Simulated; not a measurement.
# Ta3Fe at 2 levels of theory: results, times and hardware

The system is a crystal of composition Ta3Fe. A relaxation of cell and atoms at the r²SCAN level (4 atoms, 12×12×12 k mesh) took 5.4 min, on 1 thread of an Arm Neoverse V2. Every run below took under ten minutes.

Starting cell: 4 atoms, space group Fm-3m, edges of 4.479 Å, angles of 60°, 15.88 Å³ per atom. Relaxation of cell and atoms, run with an electronic-structure code. Further output: populations. Settings: plane waves to 500 eV with PAW; a 12×12×12 k mesh; spin-polarised. r²SCAN took 5.4 min on 1 thread of an Arm Neoverse V2. Result: relaxed volume 16.32 Å³/atom, no gap, net moment 1.47 μB.

Starting cell: 4 atoms, space group Fm-3m, edges of 4.453 Å, angles of 60°, 15.61 Å³ per atom. Relaxation of cell and atoms, computed with an electronic-structure code. Settings: plane waves to 420 eV with PAW; a 12×12×12 k mesh; no spin polarisation. PBEsol took 30 s on 1 thread of an Intel Xeon Platinum 8259CL (Cascade Lake). Result: relaxed volume 15.58 Å³/atom, no gap.

The r²SCAN run was launched with `dft run input.yaml --threads 1 --pin off --max-ram 2560MiB --backend cpu --events-out ev --progress --plain --runs-dir out`.

Times are wall-clock times, each measured once on a shared host, where other jobs can slow it. The times of the program are those of a development build of December 2026. With spin, its times can include a search for a lower state. Some runs may not have reached the lowest state. The results hold for the settings shown, and need not be converged.
